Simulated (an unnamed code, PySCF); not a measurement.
C4H8O2Si at 4 levels of theory: results, times and hardware

C4H8O2Si (SMILES C=C[SiH]1OCCO1) has 15 atoms, and is taken here as neutral and with spin multiplicity 1. A run at the CCSD(T)/def2-SVP level (142 basis functions) finished in 29 s in the unnamed code, on 4 threads of an Arm Neoverse V1.

Neighbour distances include: Si–O 1.68 Å, Si–C 1.85 Å, C–O 1.42 to 1.43 Å, C–C 1.34 to 1.54 Å. Single points, computed with the unnamed code. Each one ran with 4 threads of an Arm Neoverse V1.

Method   Basis                       Energy (hartree)  Correlation energy (hartree)  Wall time  Notes
MP2      def2-TZVPP (340 functions)  −596.22066        −1.23821                      11 s       11 frozen orbitals
CCSD(T)  def2-SVP (142 functions)    −595.59778        −1.08627                      29 s       11 frozen orbitals

No ratio is drawn from the two times, since the runs differ in settings.

Another geometry was used too. Neighbour distances include: Si–O 1.68 Å, Si–C 1.85 Å, C–O 1.41 to 1.42 Å, C–C 1.34 to 1.53 Å. NMR calculation, computed with PySCF 2.14.0 (with in-house routines). Settings: pcSseg-1 (166 functions); density fitting; continuum solvent, chloroform; ωB97X-D. Result: mean C shielding 78.9 ppm, mean H shielding 26.34 ppm, HOMO–LUMO gap 10.99 eV.

Another geometry was used too. Neighbour distances include: Si–O 1.64 to 1.65 Å, Si–C 1.88 Å, C–O 1.40 Å, C–C 1.32 to 1.54 Å. Single point, computed with the unnamed code. Settings: def2-SVP (142 functions); no search from other starts. r²SCAN-D4 took 1.7 s on 4 threads of an Arm Neoverse V1. Result: energy −596.69488 hartree.

The CCSD(T)/def2-SVP run was launched with:
    dft run input.yaml --threads 4 --pin off --max-ram 7830MiB --events-out events.jsonl --progress --plain --runs-dir runs

Each time is the wall time of a single run on a shared host, where other jobs can slow it. The times of the unnamed code are those of a development build of December 2026. Unless noted, its times include a search for a lower state from other starts. The results hold for the settings shown, and need not be converged.
